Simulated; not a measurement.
# CHB2Si: results and run times by method

CHB2Si (SMILES [CH]1B2[Si]B12) has 5 atoms, and is taken here as neutral and with spin multiplicity 2. A run at the MP2/def2-TZVPP level (149 basis functions) took 9.9 s, on 1 thread of an Intel Xeon 6975P-C (Granite Rapids). Every run below took under a minute.

Neighbour distances: B–Si 1.98 Å, B–C 1.46 Å, B–B 1.73 Å, C–H 1.09 Å. Single points, computed with an electronic-structure code. Settings: unrestricted. Hardware for each run: 1 thread of an Intel Xeon 6975P-C (Granite Rapids).

| Method | Basis | Energy (hartree) | Correlation energy (hartree) | Dipole (D) | Wall time | Notes |
| --- | --- | --- | --- | --- | --- | --- |
| PBE0 | def2-TZVPD (163 functions) | −377.54092 | – | 0.76 | 6.3 s | also forces |
| MP2 | def2-TZVPP (149 functions) | −377.04315 | −0.40685 | – | 9.9 s | 8 frozen orbitals |
| CCSD(T) | def2-SVP (65 functions) | −376.83913 | −0.39712 | – | 3.3 s | 8 frozen orbitals |

No ratio to PBE0/def2-TZVPD is drawn for MP2/def2-TZVPP or CCSD(T)/def2-SVP, since the runs differ in settings. ⟨S²⟩ of the unrestricted determinant reaches 0.96, against 0.75 for a pure spin state.

Another geometry was used too. Neighbour distances: B–Si 1.97 Å, B–C 1.46 Å, B–B 1.87 Å, C–H 1.08 Å. Single point, run with an electronic-structure code. Settings: def2-SVP (65 functions); unrestricted; no search from other starts. r²SCAN-D4 took 1.4 s on 1 thread of an Intel Xeon 6975P-C (Granite Rapids). Result: energy −377.50062 hartree.

The MP2/def2-TZVPP run was launched with `dft run input.yaml --threads 1 --pin off --max-ram 2610MiB --events-out events.jsonl --progress --plain --runs-dir runs`.

Each time is the wall time of a single run on a host shared with other jobs, which makes it rough. The program was a development build of December 2026, and later builds may differ in speed. Unless noted, its times include a search for a lower state from other starts. Results belong to these settings; their convergence is not shown here.
